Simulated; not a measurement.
In13Sb14H34 at 2 levels of theory: results, times and hardware

In13Sb14H34 has 61 atoms, and is taken here with a charge of +1 and with spin multiplicity 3, which need not be its ground state. A run at the PBE0-D4/def2-SVP level (872 basis functions) needed 67 s, on one NVIDIA H100 GPU and 10 threads of an AMD EPYC 7R13 (Zen 3). Every run below took under five minutes.

Neighbour distances: In–Sb 2.81 to 2.98 Å, Sb–H 1.71 to 1.72 Å, In–H 1.73 to 1.74 Å. Single points, run with an electronic-structure code. Settings: def2-SVP (872 functions); unrestricted; no search from other starts; density fitting; core potential. Each one ran with one NVIDIA H100 GPU and 10 threads of an AMD EPYC 7R13 (Zen 3).

Method   Energy (hartree)  Wall time  Notes
PBE-D4   −5855.89444       21 s       started from an earlier run
PBE0-D4  −5856.09738       67 s

No ratio is drawn from the two times, since the runs differ in settings.

The PBE0-D4 run was launched with:
    dft run in.yaml --threads 10 --pin off --events-out ev --progress --plain --max-ram 110592MiB --backend cuda --devices 0, --max-vram 75GiB

Times are wall-clock times, each measured once on a host shared with other jobs, which makes it rough. The program was a development build of December 2026, and later builds may differ in speed. The results hold for the settings shown, and need not be converged.
